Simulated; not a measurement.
# The cost of calculations on AlBSiO

AlBSiO has 4 atoms, and is taken here with a charge of +1 and with spin multiplicity 2. A run at the r²SCAN-D4/def2-SVP level (64 basis functions) needed 6.3 s, on 1 thread of an Intel Xeon Platinum 8259CL (Cascade Lake).

Neighbour distances include: Al–Si 2.52 Å, Si–O 1.70 Å, Al–O 2.33 Å, Al–B 2.18 Å. Single points, run with an electronic-structure code. Settings: unrestricted. Each run used 1 thread of an Intel Xeon Platinum 8259CL (Cascade Lake).

| Method | Basis | Energy (hartree) | Wall time | Notes |
| --- | --- | --- | --- | --- |
| r²SCAN-D4 | def2-SVP (64 functions) | −631.28448 | 6.3 s | no search from other starts |
| HF | STO-3G (28 functions) | −622.62415 | 1.2 s |  |

No ratio is drawn from the two times, since the runs differ in settings. ⟨S²⟩ of the unrestricted determinant reaches 0.99, against 0.75 for a pure spin state.

The r²SCAN-D4/def2-SVP run was launched with `dft run input.yaml --threads 1 --pin off --max-ram 2610MiB --events-out events.jsonl --progress --plain --runs-dir runs`.

Times are wall-clock times, each measured once on a host shared with other jobs, which makes it rough. The times of the program are those of a development build of December 2026. Unless noted, its times include a search for a lower state from other starts. Results belong to these settings; their convergence is not shown here.
